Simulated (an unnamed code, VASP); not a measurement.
# CdSnS2: results and run times by method

The system is a crystal of composition CdSnS2. A relaxation of cell and atoms at the r²SCAN+rVV10 level (8 atoms, 6×6×6 k mesh) finished in 68 s in the unnamed code, on 4 threads of an Arm Neoverse V1.

Starting cell: 8 atoms, space group I4_1/amd, edges of 6.781 Å, angles of 131°, 131° and 71.8°, 21.71 Å³ per atom. Relaxation of cell and atoms, computed with the unnamed code. Settings: plane waves to 500 eV with PAW; a 6×6×6 k mesh; no spin polarisation. r²SCAN+rVV10 took 68 s on 4 threads of an Arm Neoverse V1. Result: relaxed volume 22.10 Å³/atom, no gap.

The cell is the same as at the start above. Single point with forces and stress, computed with VASP 6.6.1. Settings: plane waves to 500 eV with PAW (Cd, S, Sn_d); a 6×6×6 k mesh; no spin polarisation; PBEsol. Result: no gap, pressure 0.2 GPa, largest force 0.025 eV/Å.

The r²SCAN+rVV10 run was launched with `dft run input.yaml --threads 4 --pin off --max-ram 4608MiB --backend cpu --events-out ev --progress --plain --runs-dir out`.

Times are wall-clock times, each measured once on a shared host, where other jobs can slow it. The times of the unnamed code are those of a development build of December 2026. The results hold for the settings shown, and need not be converged.
